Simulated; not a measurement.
Timings for GaGeHOF: MP2 and CCSD(T)

GaGeHOF has 5 atoms, and is taken here as neutral and with spin multiplicity 2. A run at the CCSD(T)/def2-SVP level (97 basis functions) finished in 18 s, on 2 threads of an Intel Xeon 6975P-C (Granite Rapids). Every run below took under a minute.

Neighbour distances include: Ga–Ge 2.93 Å, Ge–F 1.91 Å, Ga–F 2.17 Å, Ge–O 1.73 Å. Single points, computed with an electronic-structure code. Settings: unrestricted. Hardware for each run: 2 threads of an Intel Xeon 6975P-C (Granite Rapids).

Method   Basis                       Energy (hartree)  Correlation energy (hartree)  Wall time  Notes
MP2      def2-TZVPP (172 functions)  −4174.57135       −0.92484                      7.2 s      20 frozen orbitals
CCSD(T)  def2-SVP (97 functions)     −4173.70486       −0.79627                      18 s       20 frozen orbitals

No cost ratio is given, since the runs differ in settings.

The CCSD(T)/def2-SVP run was launched with:
    dft run input.yaml --threads 2 --pin off --max-ram 4350MiB --events-out events.jsonl --progress --plain --runs-dir runs

Each time is the wall time of a single run on a shared host, where other jobs can slow it. The program was a development build of December 2026, and later builds may differ in speed. Unless noted, its times include a search for a lower state from other starts. The results hold for the settings shown, and need not be converged.
